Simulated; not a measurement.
# Timings for GeH4O: PBE, CCSDT(Q) and more

GeH4O has 6 atoms, and is taken here as neutral and with spin multiplicity 3, which need not be its ground state. A run at the CCSDT(Q)/cc-pVDZ level (61 basis functions) needed 3.6 min, on 1 thread of an Intel Xeon at 2.5 GHz.

Neighbour distances: Ge–O 1.78 Å, Ge–H 1.53 to 1.54 Å, O–H 0.96 Å. Single points, run with an electronic-structure code. Settings: unrestricted. Each run used 1 thread of an Intel Xeon at 2.5 GHz.

| Method | Basis | Energy (hartree) | Correlation energy (hartree) | Wall time | Notes |
| --- | --- | --- | --- | --- | --- |
| LDA | cc-pVDZ (61 functions) | −2150.63512 | – | 6.5 s |  |
| PBE | cc-pVDZ (61 functions) | −2153.97173 | – | 12 s |  |
| r²SCAN | cc-pVDZ (61 functions) | −2154.32053 | – | 15 s |  |
| HF | cc-pVDZ (61 functions) | −2152.30448 | – | 6.5 s |  |
| B3LYP | cc-pVDZ (61 functions) | −2154.41702 | – | 6.5 s |  |
| PBE0 | cc-pVDZ (61 functions) | −2154.02143 | – | 6.5 s |  |
| ωB97M-V | cc-pVDZ (61 functions) | −2154.20177 | – | 26 s |  |
| B2PLYP | cc-pVDZ (61 functions) | −2153.86633 | – | 10 s | 15 frozen orbitals |
| MP2 | 6-31G (46 functions) | −2152.32175 | −0.36354 | 6.5 s | no frozen orbitals; also forces |
| RPA@PBE | cc-pVDZ (61 functions) | −2152.76320 | −0.52829 | 20 s | 15 frozen orbitals |
| CCSD(T) | cc-pVDZ (61 functions) | −2152.61295 | −0.30847 | 42 s | 15 frozen orbitals |
| CCSDT(Q) | cc-pVDZ (61 functions) | −2152.61546 | −0.31097 | 3.6 min | 15 frozen orbitals |

No ratio to PBE/cc-pVDZ is drawn for the higher levels, because of different settings or searches for a lower state. CCSDT(Q)/cc-pVDZ lies 2.51 millihartree below CCSD(T)/cc-pVDZ. The T1 diagnostic reaches 0.046, so coupled cluster is less dependable here than usual.

The CCSDT(Q)/cc-pVDZ run was launched with `dft run in.yaml --threads 1 --pin off --events-out ev --progress --plain --max-ram 2393MiB`.

Each time is the wall time of a single run on a shared host, where other jobs can slow it. The program was a development build of December 2026, and later builds may differ in speed. Unless noted, its times include a search for a lower state from other starts. Results belong to these settings; their convergence is not shown here.
